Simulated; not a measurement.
# What HF and r²SCAN cost for Si2HOCl

Si2HOCl (SMILES O=[SiH][Si]Cl) has 5 atoms, and is taken here as neutral and with spin multiplicity 1. A run at the r²SCAN-D4/def2-SVP level (73 basis functions) took 0.76 s, on 1 thread of an AMD EPYC 9R45 (Zen 5).

Neighbour distances: Si–Cl 2.09 Å, Si–Si 2.29 Å, Si–O 1.51 Å, Si–H 1.48 Å. Single points, computed with an electronic-structure code. Each run used 1 thread of an AMD EPYC 9R45 (Zen 5).
- r²SCAN-D4 (def2-SVP, 73 functions; no search from other starts): 0.76 s; energy −1114.48158 hartree, HOMO–LUMO gap 1.48 eV
- HF (STO-3G, 33 functions): 0.10 s; energy −1100.13568 hartree

No ratio is drawn from the two times, since the runs differ in settings.

The r²SCAN-D4/def2-SVP run was launched with `dft run input.yaml --threads 1 --pin off --max-ram 2610MiB --events-out events.jsonl --progress --plain --runs-dir runs`.

Each time is the wall time of a single run on a shared host, where other jobs can slow it. The program was a development build of December 2026, and later builds may differ in speed. Unless noted, its times include a search for a lower state from other starts. The results hold for the settings shown, and need not be converged.
